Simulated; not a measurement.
# What PBE and CCSDT(Q) cost for CHGaSi

CHGaSi has 4 atoms, and is taken here as neutral and with spin multiplicity 3, which need not be its ground state. A run at the CCSDT(Q)/cc-pVDZ level (64 basis functions) took 3.7 min, on 1 thread of an Arm Neoverse V2. Every run below took under five minutes.

Neighbour distances: Ga–Si 2.77 Å, Ga–C 1.92 Å, Si–H 1.54 Å. The geometry need not be a minimum. Single points, run with an electronic-structure code. Each run used 1 thread of an Arm Neoverse V2.

| Method | Basis | Energy (hartree) | Correlation energy (hartree) | Wall time | Notes |
| --- | --- | --- | --- | --- | --- |
| PBE | cc-pVDZ (64 functions) | −2252.27735 | – | 33 s | unrestricted |
| r²SCAN | cc-pVDZ (64 functions) | −2252.70266 | – | 87 s | unrestricted |
| HF | cc-pVDZ (64 functions) | −2250.40531 | – | 7.0 s | unrestricted |
| B3LYP | cc-pVDZ (64 functions) | −2252.83351 | – | 46 s | unrestricted |
| PBE0 | cc-pVDZ (64 functions) | −2252.33817 | – | 36 s | unrestricted |
| ωB97M-V | cc-pVDZ (64 functions) | −2252.61589 | – | 30 s | unrestricted |
| PBE-QIDH | cc-pVDZ (64 functions) | −2251.81892 | – | 30 s | 20 frozen orbitals; unrestricted |
| MP2 | STO-3G (33 functions) | −2224.41629 | −0.05048 | 12 s | 20 frozen orbitals; unrestricted; also forces |
| RPA@PBE | cc-pVDZ (64 functions) | −2250.76658 | −0.44711 | 26 s | 20 frozen orbitals; unrestricted |
| SC-NEVPT2(4,4) | cc-pVDZ (64 functions) | −2250.58323 | – | 18 s | frozen core; restricted open-shell |
| BCCD | cc-pVDZ (64 functions) | −2250.63422 | −0.22891 | 53 s | 20 frozen orbitals; unrestricted |
| CCSD(T) | cc-pVDZ (64 functions) | −2250.64522 | −0.23991 | 52 s | 20 frozen orbitals; unrestricted |
| CCSDT(Q) | cc-pVDZ (64 functions) | −2250.65001 | −0.24469 | 3.7 min | 20 frozen orbitals; unrestricted |

No ratio to PBE/cc-pVDZ is drawn for the higher levels, because of different settings or searches for a lower state. ⟨S²⟩ of the unrestricted determinant reaches 3.70, against 2.00 for a pure spin state. CCSDT(Q)/cc-pVDZ lies 4.79 millihartree below CCSD(T)/cc-pVDZ. The T1 diagnostic reaches 0.064, so coupled cluster is less dependable here than usual.

The CCSDT(Q)/cc-pVDZ run was launched with `dft run in.yaml --threads 1 --pin off --events-out ev --progress --plain --max-ram 2393MiB`.

Times are wall-clock times, each measured once on a shared host, where other jobs can slow it. The program was a development build of December 2026, and later builds may differ in speed. Unless noted, its times include a search for a lower state from other starts. The results hold for the settings shown, and need not be converged.
